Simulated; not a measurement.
# The cost of calculations on CH4FGaS

CH4FGaS (SMILES F[CH2][GaH][SH]) has 8 atoms, and is taken here as neutral and with spin multiplicity 1. A run at the CCSD(T)/def2-TZVPP level (208 basis functions) needed 23 s, on 4 threads of an AMD EPYC 9B45 (Zen 5).

Neighbour distances include: Ga–S 2.19 Å, Ga–C 1.99 Å, C–F 1.39 Å, Ga–H 1.56 Å. Single points, computed with an electronic-structure code. Hardware for each run: 4 threads of an AMD EPYC 9B45 (Zen 5).

| Method | Basis | Energy (hartree) | Correlation energy (hartree) | HOMO–LUMO gap (eV) | Dipole (D) | Wall time | Notes |
| --- | --- | --- | --- | --- | --- | --- | --- |
| PBE-D4 | def2-TZVPP (208 functions) | −2462.88394 | – | 4.44 | 1.93 | 0.80 s | also forces |
| r²SCAN-D4 | def2-TZVPP (208 functions) | −2463.39033 | – | 4.96 | 2.05 | 1.3 s | also forces |
| B3LYP-D4 | def2-TZVPP (208 functions) | −2463.57436 | – | 5.86 | 2.08 | 1.4 s | also forces |
| PBE0-D4 | def2-TZVPP (208 functions) | −2462.96031 | – | 6.37 | – | 0.95 s |  |
| ωB97X-V | def2-TZVPP (208 functions) | −2463.20933 | – | 10.61 | – | 2.0 s |  |
| B2PLYP | def2-TZVPP (208 functions) | −2462.90815 | – | – | – | 1.4 s | 16 frozen orbitals |
| MP2 | def2-QZVPP (393 functions) | −2461.68864 | −1.12625 | – | – | 5.5 s | 16 frozen orbitals |
| CCSD(T) | def2-TZVPP (208 functions) | −2461.39408 | −0.88933 | – | – | 23 s | 16 frozen orbitals |

With matching settings and hardware, B2PLYP/def2-TZVPP took about 0.72 times as long as ωB97X-V/def2-TZVPP, and CCSD(T)/def2-TZVPP about 11 times. A ratio under one can come from fewer iterations or a quieter host. No ratio to ωB97X-V/def2-TZVPP is drawn for MP2/def2-QZVPP, since the runs differ in settings.

The CCSD(T)/def2-TZVPP run was launched with `dft run in.yaml --threads 4 --pin off --events-out ev --progress --plain --max-ram 10444MiB`.

Times are wall-clock times, each measured once on a host shared with other jobs, which makes it rough. The times of the program are those of a development build of December 2026. Unless noted, its times include a search for a lower state from other starts. Results belong to these settings; their convergence is not shown here.
